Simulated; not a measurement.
# The cost of calculations on C5H3N3O

C5H3N3O (SMILES N#Cc1nc[nH]c1C=O) has 12 atoms, and is taken here as neutral and with spin multiplicity 1. A run at the CCSD(T)/def2-SVP level (141 basis functions) needed 70 s, on 2 threads of an Arm Neoverse V2. Every run below took under five minutes.

Neighbour distances include: C–O 1.21 Å, C–N 1.16 to 1.37 Å, C–C 1.40 to 1.46 Å, N–H 1.02 Å. Single points, computed with an electronic-structure code. Each one ran with 2 threads of an Arm Neoverse V2.
- MP2 (def2-TZVPP, 321 functions; 9 frozen orbitals): 19 s; energy −431.01617 hartree, correlation energy −1.57783 hartree
- CCSD(T) (def2-SVP, 141 functions; 9 frozen orbitals): 70 s; energy −430.31420 hartree, correlation energy −1.36923 hartree

No cost ratio is given, since the runs differ in settings.

Another geometry was used too. Neighbour distances include: C–O 1.21 Å, C–N 1.15 to 1.37 Å, C–C 1.40 to 1.45 Å, N–H 1.01 Å. Single point, computed with an electronic-structure code. Settings: def2-SVP (141 functions); no search from other starts. r²SCAN-D4 took 3.6 s on 2 threads of an Arm Neoverse V2. Result: energy −431.23770 hartree, HOMO–LUMO gap 3.45 eV.

The CCSD(T)/def2-SVP run was launched with `dft run input.yaml --threads 2 --pin off --max-ram 5220MiB --events-out events.jsonl --progress --plain --runs-dir runs`.

Times are wall-clock times, each measured once on a shared host, where other jobs can slow it. The times of the program are those of a development build of December 2026. Unless noted, its times include a search for a lower state from other starts. Results belong to these settings; their convergence is not shown here.
